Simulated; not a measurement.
# How long does HSE06 take for BaHOI?

The system is a crystal of composition BaHOI. A run at the HSE06 level (16 atoms, 2×4×2 k mesh) needed 2.0 min, on one NVIDIA H100 GPU and 2 threads of an AMD EPYC 7R13 (Zen 3).

Cell: 16 atoms, space group Pnma, edges of 8.048, 4.510 and 11.214 Å, angles of 90°, 25.44 Å³ per atom. Single points with forces, stress and bands on a path, computed with an electronic-structure code. Settings: no spin polarisation. Each run used one NVIDIA H100 GPU and 2 threads of an AMD EPYC 7R13 (Zen 3).

| Method | Basis | k mesh | Gap (eV) | Pressure (GPa) | Largest force (eV/Å) | Wall time |
| --- | --- | --- | --- | --- | --- | --- |
| PBE | PAW, 420 eV | 4×6×2 | 4.04 | 0.7 | 0.424 | 12 s |
| r²SCAN | PAW, 500 eV | 4×6×2 | 4.72 | 0.0 | 0.003 | 14 s |
| HSE06 | PAW, 420 eV | 2×4×2 | 5.17 | 0.0 | 0.167 | 2.0 min |
| PBE0 | PAW, 420 eV | 2×4×2 | 5.86 | 0.0 | 0.165 | 1.7 min |

No ratio to PBE is drawn for r²SCAN, HSE06 or PBE0, since the runs differ in settings.

Starting cell: 16 atoms, space group Pnma, edges of 8.063, 4.520 and 11.472 Å, angles of 90°, 26.13 Å³ per atom. Relaxation of cell and atoms, computed with an electronic-structure code. Settings: plane waves to 500 eV with PAW; a 4×6×2 k mesh; no spin polarisation. r²SCAN took 60 s on one NVIDIA H100 GPU and 2 threads of an AMD EPYC 7R13 (Zen 3). Result: relaxed volume 25.44 Å³/atom, gap 4.72 eV.

Times are wall-clock times, each measured once on a host shared with other jobs, which makes it rough. Other jobs may have used the GPU too. The program was a development build of December 2026, and later builds may differ in speed. Gaps are read on the k mesh, which can miss the band edges. The results hold for the settings shown, and need not be converged.
